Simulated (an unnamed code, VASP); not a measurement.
Timings for Cu3O2: PBE, HSE06 and more

The system is a crystal of composition Cu3O2. A run at the HSE06 level (5 atoms, 6×6×6 k mesh) took 3.1 min in the unnamed code, on one NVIDIA H100 GPU and 2 threads of an AMD EPYC 7R13 (Zen 3).

Cell: 5 atoms, space group I4/mmm, edges of 4.656 Å, angles of 128.5°, 128.5° and 75.8°, 12.03 Å³ per atom. Single points with forces and stress, run with the unnamed code. Settings: no spin polarisation.

Method  Basis        k mesh  Gap (eV)  Pressure (GPa)  Wall time  Hardware                                            Notes
PBE     PAW, 420 eV  9×9×9   none      0.7             14 s       2 threads, Arm Neoverse V1                          also bands on a path and fields on a grid
r²SCAN  PAW, 500 eV  9×9×9   none      −4.6            34 s       2 threads, Arm Neoverse V1                          also bands on a path
HSE06   PAW, 420 eV  6×6×6   none      −2.2            3.1 min    1 × NVIDIA H100 + 2 threads, AMD EPYC 7R13 (Zen 3)  also bands on a path and fields on a grid
PBE0    PAW, 420 eV  6×6×6   none      −2.4            60 s       1 × NVIDIA H100 + 2 threads, AMD EPYC 7R13 (Zen 3)

No ratio to PBE is drawn for r²SCAN, HSE06 or PBE0, since the runs differ in hardware or settings.

The starting cell is the same as above. Relaxations of cell and atoms, computed with VASP 6.6.1. Settings: plane waves to 600 eV with PAW (Cu, O); a 9×9×9 k mesh; no spin polarisation.

Method  Relaxed volume (Å³/atom)  Gap (eV)  Hardware
revPBE  12.58                     none      1 MPI rank, AMD EPYC 7R32 (Zen 2)
r²SCAN  11.64                     none      1 MPI rank, Intel Xeon

The cell relaxes to 11.64 Å³ per atom with r²SCAN, against 12.58 with revPBE. r²SCAN includes a first step with PBE.

Each step of the r²SCAN (VASP) run was launched with:
    mpirun -np 1 vasp_std > vasp.out

Times are wall-clock times, each measured once on a host shared with other jobs, which makes it rough. Other jobs may have used the GPU too. The times of the unnamed code are those of a development build of December 2026. Results belong to these settings; their convergence is not shown here.
